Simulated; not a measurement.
# How long does CCSD(T) take for C5H6O?

C5H6O (SMILES C#CC(C)C=O) has 12 atoms, and is taken here as neutral and with spin multiplicity 1. A run at the CCSD(T)/def2-SVP level (114 basis functions) finished in 20 s, on 2 threads of an Arm Neoverse V1.

Neighbour distances: C–O 1.21 Å, C–C 1.22 to 1.54 Å, C–H 1.08 to 1.13 Å. Single points, computed with an electronic-structure code. Each one ran with 2 threads of an Arm Neoverse V1.

| Method | Basis | Energy (hartree) | Correlation energy (hartree) | Wall time | Notes |
| --- | --- | --- | --- | --- | --- |
| MP2 | def2-TZVPP (270 functions) | −268.75056 | −1.03161 | 9.9 s | 6 frozen orbitals |
| CCSD(T) | def2-SVP (114 functions) | −268.33644 | −0.92191 | 20 s | 6 frozen orbitals |

No ratio is drawn from the two times, since the runs differ in settings.

Another geometry was used too. Neighbour distances: C–O 1.20 Å, C–C 1.20 to 1.53 Å, C–H 1.05 to 1.11 Å. Single point, computed with an electronic-structure code. Settings: def2-SVP (114 functions); no search from other starts. r²SCAN-D4 took 2.5 s on 2 threads of an Arm Neoverse V1. Result: energy −268.91748 hartree, HOMO–LUMO gap 4.36 eV.

The CCSD(T)/def2-SVP run was launched with `dft run input.yaml --threads 2 --pin off --max-ram 5220MiB --events-out events.jsonl --progress --plain --runs-dir runs`.

Each time is the wall time of a single run on a shared host, where other jobs can slow it. The program was a development build of December 2026, and later builds may differ in speed. Unless noted, its times include a search for a lower state from other starts. The results hold for the settings shown, and need not be converged.
